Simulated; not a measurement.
# SF6: results and run times by method

The system is a periodic cell of composition SF6. A relaxation of the atoms at the r²SCAN level (21 atoms, 5×4×4 k mesh) took 4.1 min, on 4 threads of an Arm Neoverse N1. Every run below took under five minutes.

Starting cell: 21 atoms, space group P-1, edges of 4.711, 7.875 and 8.012 Å, angles of 61.5°, 85.2° and 85.5°, 12.39 Å³ per atom. Relaxations of the atoms, computed with an electronic-structure code. Further output: populations and field gradients. Settings: a 5×4×4 k mesh; no spin polarisation. Hardware for each run: 4 threads of an Arm Neoverse N1.

| Method | Basis | Gap (eV) | Wall time |
| --- | --- | --- | --- |
| PBE | PAW, 420 eV | 6.07 | 2.0 min |
| r²SCAN | PAW, 500 eV | 7.47 | 4.1 min |

No cost ratio is given, since the runs differ in settings.

The r²SCAN run was launched with `dft run input.yaml --threads 4 --pin off --max-ram 8192MiB --backend cpu --events-out ev --progress --plain --runs-dir out`.

Times are wall-clock times, each measured once on a host shared with other jobs, which makes it rough. The times of the program are those of a development build of December 2026. Gaps are read on the k mesh, which can miss the band edges. The results hold for the settings shown, and need not be converged.
